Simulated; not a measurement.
# Timings for CCuSi: r²SCAN, CCSD(T) and more

CCuSi (SMILES [Si+]#[C][Cu]) has 3 atoms, and is taken here with a charge of +1 and with spin multiplicity 1. A run at the CCSD(T)/def2-TZVPP level (137 basis functions) needed 2.2 min, on 1 thread of an AMD EPYC (Zen 3).

Neighbour distances: Cu–C 1.82 Å, Si–C 1.81 Å. Single points, computed with an electronic-structure code. Each run used 1 thread of an AMD EPYC (Zen 3).

| Method | Basis | Energy (hartree) | Correlation energy (hartree) | HOMO–LUMO gap (eV) | Wall time | Notes |
| --- | --- | --- | --- | --- | --- | --- |
| PBE0 | def2-TZVPD (128 functions) | −1967.25919 | – | 1.73 | 38 s | also forces |
| CCSD(T) | def2-TZVPP (137 functions) | −1966.33443 | −1.00083 | – | 2.2 min | 11 frozen orbitals |

No cost ratio is given, since the runs differ in settings.

Another geometry was used too. Neighbour distances: Cu–C 1.91 Å, Si–C 1.76 Å. Single point, run with an electronic-structure code. Settings: def2-SVP (63 functions); no search from other starts. r²SCAN-D4 took 6.9 s on 1 thread of an AMD EPYC (Zen 3). Result: energy −1967.22421 hartree.

The CCSD(T)/def2-TZVPP run was launched with `dft run input.yaml --threads 1 --pin off --max-ram 2610MiB --events-out events.jsonl --progress --plain --runs-dir runs`.

Each time is the wall time of a single run on a host shared with other jobs, which makes it rough. The program was a development build of December 2026, and later builds may differ in speed. Unless noted, its times include a search for a lower state from other starts. Results belong to these settings; their convergence is not shown here.
